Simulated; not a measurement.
# The cost of calculations on CH4GeNZn

CH4GeNZn has 8 atoms, and is taken here with a charge of +1 and with spin multiplicity 1. A run at the CCSD(T)/def2-SVP level (111 basis functions) took 9.9 s, on 2 threads of an Intel Xeon 6975P-C (Granite Rapids).

Neighbour distances include: Ge–N 1.73 Å, Zn–N 1.94 Å, C–N 1.48 Å, Zn–H 1.52 Å. Single points, run with an electronic-structure code. Hardware for each run: 2 threads of an Intel Xeon 6975P-C (Granite Rapids).

| Method | Basis | Energy (hartree) | Correlation energy (hartree) | HOMO–LUMO gap (eV) | Wall time | Notes |
| --- | --- | --- | --- | --- | --- | --- |
| PBE0 | def2-TZVPD (215 functions) | −3950.80872 | – | 5.00 | 5.1 s | also forces |
| MP2 | def2-TZVPP (230 functions) | −3949.04144 | −1.43317 | – | 5.7 s | 16 frozen orbitals |
| CCSD(T) | def2-SVP (111 functions) | −3947.90283 | −0.90754 | – | 9.9 s | 16 frozen orbitals |

No ratio to PBE0/def2-TZVPD is drawn for MP2/def2-TZVPP or CCSD(T)/def2-SVP, since the runs differ in settings.

Another geometry was used too. Neighbour distances include: Ge–N 1.70 Å, Zn–N 2.02 Å, C–N 1.47 Å, Zn–H 1.47 Å. Single point, computed with an electronic-structure code. Settings: def2-SVP (111 functions); no search from other starts. r²SCAN-D4 took 1.2 s on 2 threads of an Intel Xeon 6975P-C (Granite Rapids). Result: energy −3950.73049 hartree, HOMO–LUMO gap 3.77 eV.

The CCSD(T)/def2-SVP run was launched with `dft run input.yaml --threads 2 --pin off --max-ram 4350MiB --events-out events.jsonl --progress --plain --runs-dir runs`.

Times are wall-clock times, each measured once on a shared host, where other jobs can slow it. The times of the program are those of a development build of December 2026. Unless noted, its times include a search for a lower state from other starts. Results belong to these settings; their convergence is not shown here.
